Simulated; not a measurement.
# Be2I2 at 10 levels of theory: results, times and hardware

Be2I2 has 4 atoms, and is taken here with a charge of +1 and with spin multiplicity 2. A run at the CCSD(T)/def2-TZVPP level (138 basis functions) needed 3.5 min, on 4 threads of an Arm Neoverse N1, building on an earlier run.

Neighbour distances: Be–I 2.11 to 2.39 Å. Single points, run with an electronic-structure code. Settings: unrestricted; core potential. Each one ran with 4 threads of an Arm Neoverse N1.

| Method | Basis | Energy (hartree) | Correlation energy (hartree) | Wall time | Notes |
| --- | --- | --- | --- | --- | --- |
| PBE-D4 | def2-TZVP (138 functions) | −624.59983 | – | 2.9 s | no search from other starts; started from an earlier run |
| r²SCAN-D4 | def2-TZVP (138 functions) | −624.90076 | – | 8.0 s | no search from other starts; started from an earlier run |
| HF | def2-TZVP (138 functions) | −622.42208 | – | 2.3 s | no search from other starts; started from an earlier run |
| LC-ωPBE | def2-TZVP (138 functions) | −624.70755 | – | 4.1 s | no search from other starts; started from an earlier run |
| r²SCAN0-D4 | def2-TZVP (138 functions) | −624.85108 | – | 8.0 s | no search from other starts; started from an earlier run |
| ωB97M-V | def2-TZVP (138 functions) | −624.63242 | – | 14 s | no search from other starts; started from an earlier run |
| B2PLYP | def2-SVPD (94 functions) | −624.03415 | – | 3.4 s | 8 frozen orbitals; density fitting |
| MP2 | def2-TZVP (138 functions) | −623.50799 | −1.08589 | 3.2 s | 8 frozen orbitals; no search from other starts; started from an earlier run |
| RPA@PBE | def2-TZVP (138 functions) | −623.82447 | −1.43423 | 6.5 s | 8 frozen orbitals; no search from other starts; started from an earlier run |
| CCSD(T) | def2-TZVPP (138 functions) | −623.48417 | −1.06207 | 3.5 min | 8 frozen orbitals; no search from other starts; started from an earlier run |

No ratio to PBE-D4/def2-TZVP is drawn for the higher levels, because of different settings or a start from an earlier run.

The CCSD(T)/def2-TZVPP run was launched with `dft run in.yaml --threads 4 --pin off --events-out ev --progress --plain --max-ram 3916MiB`.

Times are wall-clock times, each measured once on a host shared with other jobs, which makes it rough. The program was a development build of December 2026, and later builds may differ in speed. Unless noted, its times include a search for a lower state from other starts. Results belong to these settings; their convergence is not shown here.
